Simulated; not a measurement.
# The cost of calculations on C3H10O2SSi

C3H10O2SSi (SMILES COC(C)O[SiH2]S) has 17 atoms, and is taken here as neutral and with spin multiplicity 1. A run at the r²SCAN-D4/def2-SVP level (156 basis functions) finished in 2.4 s, on 4 threads of an Arm Neoverse V1. Every run below took under ten seconds.

Neighbour distances include: Si–S 2.14 Å, Si–O 1.63 Å, C–O 1.38 to 1.41 Å, C–C 1.53 Å. Single points, run with an electronic-structure code. Each one ran with 4 threads of an Arm Neoverse V1.
- r²SCAN-D4 (def2-SVP, 156 functions; no search from other starts): 2.4 s; energy −957.89515 hartree
- HF (STO-3G, 53 functions): 0.24 s; energy −944.55231 hartree

No cost ratio is given, since the runs differ in settings.

The r²SCAN-D4/def2-SVP run was launched with `dft run input.yaml --threads 4 --pin off --max-ram 7830MiB --events-out events.jsonl --progress --plain --runs-dir runs`.

Times are wall-clock times, each measured once on a shared host, where other jobs can slow it. The times of the program are those of a development build of December 2026. Unless noted, its times include a search for a lower state from other starts. The results hold for the settings shown, and need not be converged.
